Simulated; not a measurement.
# How long does r²SCAN take for WMn3B4?

The system is a crystal of composition WMn3B4. A run at the r²SCAN level (8 atoms, 8×12×6 k mesh) took 13 min, on 2 threads of an Arm Neoverse N1.

Cell: 8 atoms, space group Pm, edges of 4.286, 2.998 and 5.651 Å, angles of 90°, 90.3° and 90°, 9.08 Å³ per atom. Single points with forces, stress, Bader charges, populations and fields on a grid, computed with an electronic-structure code. Settings: plane waves to 500 eV with PAW; an 8×12×6 k mesh; spin-polarised. Each one ran with 2 threads of an Arm Neoverse N1.

| Method | Gap (eV) | Pressure (GPa) | Largest force (eV/Å) | Net moment (μB) | Wall time |
| --- | --- | --- | --- | --- | --- |
| PBEsol | none | −9.5 | 0.263 | 6.06 | 6.9 min |
| r²SCAN | none | −0.5 | 0.037 | 7.18 | 13 min |

No cost ratio is given, since the runs differ in settings.

The r²SCAN run was launched with `dft run input.yaml --threads 2 --pin off --max-ram 4096MiB --backend cpu --events-out ev --progress --plain --runs-dir out`.

Times are wall-clock times, each measured once on a host shared with other jobs, which makes it rough. The program was a development build of December 2026, and later builds may differ in speed. With spin, its times can include a search for a lower state. The results hold for the settings shown, and need not be converged.
